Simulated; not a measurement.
# The cost of calculations on CH4Sb

CH4Sb has 6 atoms, and is taken here with a charge of +1 and with spin multiplicity 3, which need not be its ground state. A run at the CCSD(T)/def2-TZVPP level (137 basis functions) finished in 61 s, on 2 threads of an Arm Neoverse V1. Every run below took under five minutes.

Neighbour distances: C–Sb 2.16 Å, Sb–H 1.69 Å, C–H 1.09 Å. Single points, run with an electronic-structure code. Settings: unrestricted; core potential. Each one ran with 2 threads of an Arm Neoverse V1.

| Method | Basis | Energy (hartree) | Correlation energy (hartree) | Wall time | Notes |
| --- | --- | --- | --- | --- | --- |
| PBE0 | def2-TZVPD (129 functions) | −280.36986 | – | 3.3 s | also forces |
| CCSD(T) | def2-TZVPP (137 functions) | −279.66772 | −0.51033 | 61 s | 5 frozen orbitals |

No ratio is drawn from the two times, since the runs differ in settings.

The CCSD(T)/def2-TZVPP run was launched with `dft run input.yaml --threads 2 --pin off --max-ram 4350MiB --events-out events.jsonl --progress --plain --runs-dir runs`.

Times are wall-clock times, each measured once on a host shared with other jobs, which makes it rough. The times of the program are those of a development build of December 2026. Unless noted, its times include a search for a lower state from other starts. Results belong to these settings; their convergence is not shown here.
